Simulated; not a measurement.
# How long does r²SCAN take for C6H3Li3?

C6H3Li3 has 12 atoms, and is taken here as neutral and with spin multiplicity 1. A run at the r²SCAN-D4/def2-SVP level (126 basis functions) took 2.1 s, on 2 threads of an Intel Xeon Platinum 8488C (Sapphire Rapids). Every run below took under ten seconds.

Neighbour distances include: C–C 1.21 to 1.43 Å, Li–C 1.95 to 2.41 Å, Li–Li 2.59 Å, C–H 1.05 Å. Single points, run with an electronic-structure code. Each run used 2 threads of an Intel Xeon Platinum 8488C (Sapphire Rapids).

| Method | Basis | Energy (hartree) | Wall time | Notes |
| --- | --- | --- | --- | --- |
| r²SCAN-D4 | def2-SVP (126 functions) | −252.42754 | 2.1 s | no search from other starts |
| HF | STO-3G (48 functions) | −247.93555 | 0.30 s |  |

No cost ratio is given, since the runs differ in settings.

The r²SCAN-D4/def2-SVP run was launched with `dft run input.yaml --threads 2 --pin off --max-ram 4350MiB --events-out events.jsonl --progress --plain --runs-dir runs`.

Each time is the wall time of a single run on a shared host, where other jobs can slow it. The program was a development build of December 2026, and later builds may differ in speed. Unless noted, its times include a search for a lower state from other starts. Results belong to these settings; their convergence is not shown here.
